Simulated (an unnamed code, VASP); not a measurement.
# The cost of calculations on SiC3

The system is a crystal of composition SiC3. A run at the G₀W₀@PBE level (4 atoms, 6×6×4 k mesh) took 33 s in the unnamed code, on one NVIDIA H100 GPU and 2 threads of an AMD EPYC 7R13 (Zen 3).

Cell: 4 atoms, space group P-4m2, edges of 2.796, 2.796 and 4.090 Å, angles of 90°, 8.00 Å³ per atom. Single points, run with the unnamed code. Settings: no spin polarisation.

| Method | Basis | k mesh | Gap (eV) | Pressure (GPa) | Largest force (eV/Å) | Correlation energy (eV/atom) | Wall time | Hardware | Notes |
| --- | --- | --- | --- | --- | --- | --- | --- | --- | --- |
| PBE | PAW, 420 eV | 10×10×6 | 1.41 | 3.3 | 0.341 | – | 2.3 s | 2 threads, Arm Neoverse V1 | also forces, stress and bands on a path |
| r²SCAN | PAW, 500 eV | 8×8×6 | 1.77 | 0.0 | 0.000 | – | 3.4 s | 2 threads, Arm Neoverse V1 | also forces and stress |
| HSE06 | PAW, 420 eV | 6×6×4 | 2.61 | −3.2 | 0.295 | – | 21 s | 4 threads, Arm Neoverse V1 | also forces, stress and bands on a path |
| PBE0 | PAW, 420 eV | 6×6×4 | 3.34 | −3.4 | 0.291 | – | 17 s | 2 threads, Intel Xeon 6975P-C (Granite Rapids) | also forces, stress and bands on a path |
| RPA@PBE | norm-conserving potentials, 1116 eV | 4×4×4 | – | – | – | −7.065 | 2.0 min | 1 × NVIDIA H100 + 2 threads, AMD EPYC 7R13 (Zen 3) | response to 269 eV, extrapolated |
| G₀W₀@HSE06 | PAW, 420 eV | 6×6×4 | 2.94 | – | – | – | 58 s | 1 × NVIDIA H100 + 2 threads, AMD EPYC 7R13 (Zen 3) | 175 empty bands; screening to 180 eV; contour deformation |
| G₀W₀@PBE | PAW, 420 eV | 6×6×4 | 2.61 | – | – | – | 33 s | 1 × NVIDIA H100 + 2 threads, AMD EPYC 7R13 (Zen 3) | 340 empty bands; screening to 260 eV; contour deformation |
| G₀W₀@PBE0 | PAW, 420 eV | 6×6×4 | 3.10 | – | – | – | 58 s | 1 × NVIDIA H100 + 2 threads, AMD EPYC 7R13 (Zen 3) | 175 empty bands; screening to 180 eV; contour deformation |

No ratio to PBE is drawn for the higher levels, since the runs differ in hardware or settings. The 2.94 eV of G₀W₀@HSE06 is a quasiparticle gap; its starting point has 2.61 eV. A busy host probably lengthened the run of G₀W₀@PBE0.

The cell is the same as above. Single points, run with VASP 6.6.1. Settings: a 6×6×4 k mesh; no spin polarisation.

| Method | Basis | Gap (eV) | Pressure (GPa) | Largest force (eV/Å) | Notes |
| --- | --- | --- | --- | --- | --- |
| PBE | PAW (C, Si), 520 eV | 1.64 | 3.3 | 0.318 | also forces, stress and fields on a grid |
| r²SCAN | PAW (C, Si), 520 eV | 1.96 | 0.0 | 0.050 | also forces and stress |
| HSE06 | PAW (C, Si), 520 eV | 2.61 | −3.4 | 0.248 | also forces, stress and fields on a grid |
| G₀W₀@PBE | PAW (C_GW, Si_GW), 500 eV | 2.51 | – | – | 183 bands; screening to 180 eV; PRECFOCK = Fast |

From PBE to HSE06 the gap goes from 1.64 to 2.61 eV. The 2.51 eV of G₀W₀@PBE is a quasiparticle gap; its starting point has 1.64 eV.

Starting cell: 4 atoms, space group P-4m2, edges of 2.803, 2.803 and 4.112 Å, angles of 90°, 8.07 Å³ per atom. Relaxation of cell and atoms, run with VASP 6.6.1. Settings: plane waves to 600 eV with PAW (C, Si); an 8×8×6 k mesh; no spin polarisation. r²SCAN result: relaxed volume 7.99 Å³/atom, gap 1.79 eV.

Each step of the r²SCAN (VASP, relaxation) run was launched with `mpirun -np 1 vasp_std > vasp.out`.

Times are wall-clock times, each measured once on a shared host, where other jobs can slow it. Other jobs may have used the GPU too. The times of the unnamed code are those of a development build of December 2026. Gaps are read on the k mesh, which can miss the band edges. Results belong to these settings; their convergence is not shown here.
